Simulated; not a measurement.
# CH3BS: results and run times by method

CH3BS has 6 atoms, and is taken here as neutral and with spin multiplicity 1. A run at the CCSD(T)/def2-TZVPP level (146 basis functions) needed 9.0 s, on 2 threads of an Arm Neoverse V2. Every run below took under ten minutes.

Neighbour distances: B–S 1.61 Å, B–C 1.52 Å, C–H 1.09 Å. The geometry need not be a minimum. Single points, run with an electronic-structure code. Each run used 2 threads of an Arm Neoverse V2.

| Method | Basis | Energy (hartree) | Correlation energy (hartree) | HOMO–LUMO gap (eV) | Wall time | Notes |
| --- | --- | --- | --- | --- | --- | --- |
| LDA | def2-TZVPP (146 functions) | −460.98655 | – | – | 0.60 s |  |
| PBE-D4 | def2-TZVPP (146 functions) | −462.75695 | – | – | 0.95 s |  |
| B97M-V | def2-TZVPP (146 functions) | −462.93933 | – | – | 4.2 s |  |
| r²SCAN-D4 | def2-TZVPP (146 functions) | −462.95496 | – | – | 2.1 s |  |
| B3LYP-D4 | def2-TZVPP (146 functions) | −463.05553 | – | – | 1.4 s |  |
| PBE0-D4 | def2-TZVPP (146 functions) | −462.80016 | – | 7.49 | 1.4 s |  |
| ωB97M-V | def2-TZVPP (146 functions) | −462.96672 | – | – | 4.2 s |  |
| PBE-QIDH | def2-TZVPP (146 functions) | −462.70074 | – | – | 2.0 s | 7 frozen orbitals |
| MP2 | def2-QZVPP (274 functions) | −462.38399 | −0.46624 | – | 6.0 s | 7 frozen orbitals |
| RPA@PBE | def2-TZVPP (146 functions) | −462.61551 | −0.74054 | – | 2.0 s | 7 frozen orbitals |
| CCSD(T) | def2-TZVPP (146 functions) | −462.39276 | −0.48857 | – | 9.0 s | 7 frozen orbitals |

With matching settings and hardware, PBE-QIDH/def2-TZVPP took about 0.48 times as long as B97M-V/def2-TZVPP, RPA@PBE/def2-TZVPP about 0.48 times and CCSD(T)/def2-TZVPP about 2.1 times. A ratio under one can come from fewer iterations or a quieter host. No ratio to B97M-V/def2-TZVPP is drawn for MP2/def2-QZVPP, since the runs differ in settings.

Neighbour distances at the start: B–S 1.63 Å, B–C 1.53 Å, C–H 1.11 Å. Geometry optimisations, run with an electronic-structure code.

| Method | Basis | Energy (hartree) | Dipole (D) | Wall time | Hardware | Notes |
| --- | --- | --- | --- | --- | --- | --- |
| PBE-D4 | def2-SVP (61 functions) | −462.54971 | 2.56 | 3.9 s | 2 threads, Arm Neoverse N1 |  |
| r²SCAN-D4 | def2-TZVPP (146 functions) | −462.95498 | 2.82 | 11 s | 4 threads, AMD EPYC 9R14 (Zen 4) |  |
| B3LYP-D4 | def2-TZVPP (146 functions) | −463.05554 | 2.70 | 8.7 s | 4 threads, AMD EPYC 9R14 (Zen 4) |  |
| B2PLYP | def2-TZVPP (146 functions) | −462.83507 | – | 11 s | 4 threads, Intel Xeon 6975P-C (Granite Rapids) | 7 frozen orbitals |

No ratio to PBE-D4/def2-SVP is drawn for r²SCAN-D4/def2-TZVPP, B3LYP-D4/def2-TZVPP or B2PLYP/def2-TZVPP, since the runs differ in hardware and settings.

Neighbour distances at the start: B–S 1.61 Å, B–C 1.52 Å, C–H 1.09 Å. Geometry optimisations, run with an electronic-structure code.

| Method | Basis | Energy (hartree) | Correlation energy (hartree) | Wall time | Hardware | Notes |
| --- | --- | --- | --- | --- | --- | --- |
| MP2 | def2-TZVPP (146 functions) | −462.33893 | −0.43459 | 26 s | 2 threads, Arm Neoverse N1 | 7 frozen orbitals |
| CCSD(T) | cc-pV(T+d)Z | −462.39896 | −0.48913 | 7.8 min | 4 threads, AMD EPYC (Zen 3) | 7 frozen orbitals |

No cost ratio is given, since the runs differ in hardware and settings.

The CCSD(T)/def2-TZVPP run was launched with `dft run in.yaml --threads 2 --pin off --events-out ev --progress --plain --max-ram 4352MiB`.

Each time is the wall time of a single run on a host shared with other jobs, which makes it rough. The program was a development build of December 2026, and later builds may differ in speed. Unless noted, its times include a search for a lower state from other starts. Results belong to these settings; their convergence is not shown here.
